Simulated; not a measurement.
# CaAu5 at 3 levels of theory: results, times and hardware

The system is a crystal of composition CaAu5. A relaxation of cell and atoms at the r²SCAN level (6 atoms, 7×7×7 k mesh) took 59 s, on 2 threads of an Arm Neoverse V2. Every run below took under five minutes.

Starting cell: 6 atoms, space group F-43m, edges of 5.509 Å, angles of 60°, 19.70 Å³ per atom. Relaxations of cell and atoms, run with an electronic-structure code. Settings: a 7×7×7 k mesh; no spin polarisation. Each one ran with 2 threads of an Arm Neoverse V2.

| Method | Basis | Relaxed volume (Å³/atom) | Gap (eV) | Wall time |
| --- | --- | --- | --- | --- |
| LDA | PAW, 420 eV | 18.59 | none | 42 s |
| PBE | PAW, 420 eV | 20.27 | none | 34 s |
| r²SCAN | PAW, 500 eV | 19.74 | none | 59 s |

No ratio to PBE is drawn for r²SCAN, since the runs differ in settings.

The r²SCAN run was launched with `dft run input.yaml --threads 2 --pin off --max-ram 5632MiB --backend cpu --events-out ev --progress --plain --runs-dir out`.

Times are wall-clock times, each measured once on a host shared with other jobs, which makes it rough. The program was a development build of December 2026, and later builds may differ in speed. Results belong to these settings; their convergence is not shown here.
